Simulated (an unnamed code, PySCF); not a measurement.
# Timings for Cu3H3: PBE, CCSD(T) and more

Cu3H3 has 6 atoms, and is taken here with a charge of +1 and with spin multiplicity 2. A run at the CCSD(T)/def2-TZVP level (153 basis functions) needed 2.0 min in the unnamed code, on 4 threads of an Arm Neoverse V2, building on an earlier run.

Neighbour distances: Cu–Cu 2.33 to 2.51 Å, Cu–H 1.60 to 1.71 Å. Single points, computed with the unnamed code. Settings: def2-TZVP (153 functions); unrestricted; no search from other starts; started from an earlier run. Each one ran with 4 threads of an Arm Neoverse V2.

| Method | Energy (hartree) | Correlation energy (hartree) | Wall time | Notes |
| --- | --- | --- | --- | --- |
| BLYP-D4 | −4923.41778 | – | 4.0 s |  |
| PBE-D4 | −4922.39563 | – | 3.4 s |  |
| r²SCAN-D4 | −4923.08917 | – | 8.0 s | also forces |
| HF | −4918.29745 | – | 4.5 s |  |
| PBE0-D4 | −4922.37232 | – | 4.9 s |  |
| r²SCAN0-D4 | −4922.91137 | – | 10 s |  |
| ωB97M-V | −4922.81660 | – | 19 s |  |
| B2PLYP | −4922.17762 | – | 10 s | 27 frozen orbitals |
| RPA@PBE | −4919.81076 | −1.70771 | 6.5 s | 27 frozen orbitals |
| CCSD(T) | −4919.47797 | −1.18053 | 2.0 min | 27 frozen orbitals |

No ratio to PBE-D4 is drawn for the higher levels, because of different settings or a start from an earlier run. The T1 diagnostic reaches 0.075, so coupled cluster is less dependable here than usual.

Another geometry was used too. Neighbour distances: Cu–Cu 2.36 Å, Cu–H 1.72 Å. Single point, computed with PySCF 2.14.0. Settings: def2-TZVP (153 functions); unrestricted; MP2 (15 frozen orbitals). Result: energy −4920.30273 hartree, correlation energy −2.01256 hartree.

The CCSD(T) run was launched with `dft run in.yaml --threads 4 --pin off --events-out ev --progress --plain --max-ram 3916MiB`.

Times are wall-clock times, each measured once on a host shared with other jobs, which makes it rough. The unnamed code was a development build of December 2026, and later builds may differ in speed. Results belong to these settings; their convergence is not shown here.
